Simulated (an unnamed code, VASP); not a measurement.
# What LDA cost for LiMg

The system is a crystal of composition LiMg.

Starting cell: 4 atoms, space group Pmma, edges of 4.913, 3.340 and 4.934 Å, angles of 90°, 20.24 Å³ per atom. Relaxations of cell and atoms, run with VASP 6.6.1. Settings: no spin polarisation. Hardware for each run: 1 MPI rank on an Intel Xeon.
- LDA (plane waves to 750 eV with PAW (Li_sv, Mg); 9×13×9 mesh): 6.6 min; relaxed volume 18.75 Å³/atom, no gap
- r²SCAN (plane waves to 830 eV with PAW (Li_sv, Mg); 5×7×5 mesh): 15 min; relaxed volume 19.84 Å³/atom, no gap

No ratio is drawn from the two times, since the runs differ in settings. The time of r²SCAN includes a first relaxation with PBE, which took 4.1 min.

Another cell: 4 atoms, space group Pmma, edges of 4.409, 2.998 and 4.428 Å, angles of 90°, 14.63 Å³ per atom. Single point with forces and stress, computed with the unnamed code. Settings: plane waves to 420 eV with PAW; a 1×1×1 k mesh; no spin polarisation; CAM-B3LYP on 1 thread of an Arm Neoverse V1. Result: pressure 5.3 GPa, largest force 0.142 eV/Å.

At one k point in this cell, the results of CAM-B3LYP may be off.

The CAM-B3LYP run was launched with `dft run input.yaml --threads 1 --pin off --max-ram 1331MiB --backend cpu --events-out ev --progress --plain --runs-dir out`.

Each time is the wall time of a single run on a shared host, where other jobs can slow it. The 1×1×1 mesh is coarse. The results hold for the settings shown, and need not be converged.
